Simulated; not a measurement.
# The cost of calculations on C5H11Br

C5H11Br (SMILES CCCCCBr) has 17 atoms, and is taken here as neutral and with spin multiplicity 1. A run at the CCSD(T)/def2-TZVPP level (357 basis functions) needed 25 s, on one NVIDIA H100 GPU and 2 threads of an AMD EPYC 7R13 (Zen 3).

Neighbour distances: C–Br 1.95 Å, C–C 1.51 to 1.52 Å, C–H 1.09 to 1.10 Å. Single points, run with an electronic-structure code. Each one ran with one NVIDIA H100 GPU and 2 threads of an AMD EPYC 7R13 (Zen 3).

| Method | Basis | Energy (hartree) | Correlation energy (hartree) | HOMO–LUMO gap (eV) | Dipole (D) | Wall time | Notes |
| --- | --- | --- | --- | --- | --- | --- | --- |
| LDA | def2-TZVPP (357 functions) | −2765.95218 | – | 5.55 | – | 6.0 s |  |
| BLYP-D4 | def2-TZVPP (357 functions) | −2771.32041 | – | 5.57 | – | 8.5 s |  |
| B97M-V | def2-TZVPP (357 functions) | −2770.93905 | – | 6.36 | – | 12 s |  |
| r²SCAN-D4 | def2-TZVPP (357 functions) | −2771.25565 | – | 6.21 | 2.21 | 9.5 s | also forces |
| BHLYP-D4 | def2-TZVPP (357 functions) | −2771.27089 | – | 10.14 | – | 13 s |  |
| HSE06-D4 | def2-TZVPP (357 functions) | −2770.85297 | – | 7.18 | – | 11 s |  |
| PBE0-D4 | def2-TZVPP (357 functions) | −2770.86214 | – | 7.96 | – | 8.5 s |  |
| PBE-QIDH | def2-TZVPP (357 functions) | −2770.51946 | – | – | – | 8.5 s | 14 frozen orbitals |
| MP2 | def2-QZVPP (704 functions) | −2769.83151 | −1.52976 | – | – | 12 s | 14 frozen orbitals |
| RPA@PBE | def2-TZVPP (357 functions) | −2770.07737 | −1.89562 | – | – | 8.5 s | 14 frozen orbitals |
| CCSD(T) | def2-TZVPP (357 functions) | −2769.50705 | −1.26387 | – | – | 25 s | 14 frozen orbitals |

No ratio to LDA/def2-TZVPP is drawn for the higher levels, because of different settings or a GPU on a shared host.

The CCSD(T)/def2-TZVPP run was launched with `dft run in.yaml --threads 2 --pin off --events-out ev --progress --plain --max-ram 32768MiB --backend cuda --devices 0, --max-vram 18GiB`.

Each time is the wall time of a single run on a shared host, where other jobs can slow it. Other jobs may have used the GPU too. The program was a development build of December 2026, and later builds may differ in speed. Unless noted, its times include a search for a lower state from other starts. Results belong to these settings; their convergence is not shown here.
